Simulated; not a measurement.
# What r²SCAN and CCSD(T) cost for ZnBSnSiH3

ZnBSnSiH3 has 7 atoms, and is taken here as neutral and with spin multiplicity 1. A run at the CCSD(T)/def2-SVP level (104 basis functions) took 18 s, on 2 threads of an Arm Neoverse V2.

Neighbour distances include: Zn–Sn 2.69 Å, Sn–Si 2.62 Å, B–Sn 2.24 Å, Zn–Si 2.46 Å. Single points, run with an electronic-structure code. Settings: core potential. Hardware for each run: 2 threads of an Arm Neoverse V2.

| Method | Basis | Energy (hartree) | Correlation energy (hartree) | HOMO–LUMO gap (eV) | Dipole (D) | Wall time | Notes |
| --- | --- | --- | --- | --- | --- | --- | --- |
| PBE0 | def2-TZVPD (214 functions) | −2309.41232 | – | 3.80 | 0.65 | 13 s | also forces |
| MP2 | def2-TZVPP (229 functions) | −2307.84915 | −1.39527 | – | – | 9.9 s | 15 frozen orbitals |
| CCSD(T) | def2-SVP (104 functions) | −2306.77896 | −0.70316 | – | – | 18 s | 15 frozen orbitals |

No ratio to PBE0/def2-TZVPD is drawn for MP2/def2-TZVPP or CCSD(T)/def2-SVP, since the runs differ in settings.

Another geometry was used too. Neighbour distances include: Zn–Sn 2.63 Å, Sn–Si 2.72 Å, B–Sn 2.16 Å, Zn–Si 2.46 Å. Single point, run with an electronic-structure code. Settings: def2-SVP (104 functions); no search from other starts; core potential. r²SCAN-D4 took 2.6 s on 2 threads of an Arm Neoverse V2. Result: energy −2309.44219 hartree, HOMO–LUMO gap 2.25 eV.

The CCSD(T)/def2-SVP run was launched with `dft run input.yaml --threads 2 --pin off --max-ram 4350MiB --events-out events.jsonl --progress --plain --runs-dir runs`.

Times are wall-clock times, each measured once on a host shared with other jobs, which makes it rough. The program was a development build of December 2026, and later builds may differ in speed. Unless noted, its times include a search for a lower state from other starts. The results hold for the settings shown, and need not be converged.
